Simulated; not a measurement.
# How long does RPA@PBE take for Au2Se?

Au2Se has 3 atoms, and is taken here as neutral and with spin multiplicity 3, which need not be its ground state. A run at the RPA@PBE/def2-TZVP level (128 basis functions) took 4.9 s, on 4 threads of an Arm Neoverse V1, building on an earlier run. Every run below took under ten seconds.

Neighbour distances: Au–Se 2.36 Å. Single points, computed with an electronic-structure code. Settings: def2-TZVP (128 functions); unrestricted; core potential; started from an earlier run. Each one ran with 4 threads of an Arm Neoverse V1.

| Method | Energy (hartree) | Correlation energy (hartree) | Wall time | Notes |
| --- | --- | --- | --- | --- |
| LDA | −2669.24047 | – | 1.4 s | no search from other starts |
| PBE-D4 | −2672.77373 | – | 2.6 s | no search from other starts |
| r²SCAN-D4 | −2673.14461 | – | 6.5 s | no search from other starts |
| HF | −2669.43013 | – | 4.0 s | no search from other starts |
| BHLYP-D4 | −2672.74007 | – | 5.0 s | no search from other starts |
| HSE06-D4 | −2672.74444 | – | 4.3 s | no search from other starts |
| PBE0-D4 | −2672.74062 | – | 7.0 s |  |
| PBE-QIDH | −2672.03053 | – | 7.5 s | 9 frozen orbitals; no search from other starts |
| RPA@PBE | −2670.83182 | −1.49027 | 4.9 s | 9 frozen orbitals; no search from other starts |

No ratio to PBE-D4 is drawn for the higher levels, because of different settings or a start from an earlier run.

The RPA@PBE run was launched with `dft run in.yaml --threads 4 --pin off --events-out ev --progress --plain --max-ram 3916MiB`.

Times are wall-clock times, each measured once on a shared host, where other jobs can slow it. The program was a development build of December 2026, and later builds may differ in speed. Unless noted, its times include a search for a lower state from other starts. The results hold for the settings shown, and need not be converged.
